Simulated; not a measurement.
# VCoSb: results and run times by method

The system is a crystal of composition VCoSb. A relaxation of cell and atoms at the r²SCAN level (3 atoms, 14×14×14 k mesh) took 9.8 min, on 1 thread of an Arm Neoverse N1. Every run below took under ten minutes.

Starting cell: 3 atoms, space group F-43m, edges of 4.112 Å, angles of 60°, 16.39 Å³ per atom. Relaxations of cell and atoms, computed with an electronic-structure code. Further output: populations. Settings: a 14×14×14 k mesh; spin-polarised.

| Method | Basis | Relaxed volume (Å³/atom) | Gap (eV) | Net moment (μB) | Wall time | Hardware |
| --- | --- | --- | --- | --- | --- | --- |
| PBE | PAW, 420 eV | 16.47 | none | 1.00 | 2.8 min | 1 thread, Intel Xeon Platinum 8259CL (Cascade Lake) |
| r²SCAN | PAW, 500 eV | 16.36 | none | 1.00 | 9.8 min | 1 thread, Arm Neoverse N1 |

No cost ratio is given, since the runs differ in hardware and settings.

The r²SCAN run was launched with `dft run input.yaml --threads 1 --pin off --max-ram 2560MiB --backend cpu --events-out ev --progress --plain --runs-dir out`.

Times are wall-clock times, each measured once on a host shared with other jobs, which makes it rough. The program was a development build of December 2026, and later builds may differ in speed. With spin, its times can include a search for a lower state. Some runs may not have reached the lowest state. Results belong to these settings; their convergence is not shown here.
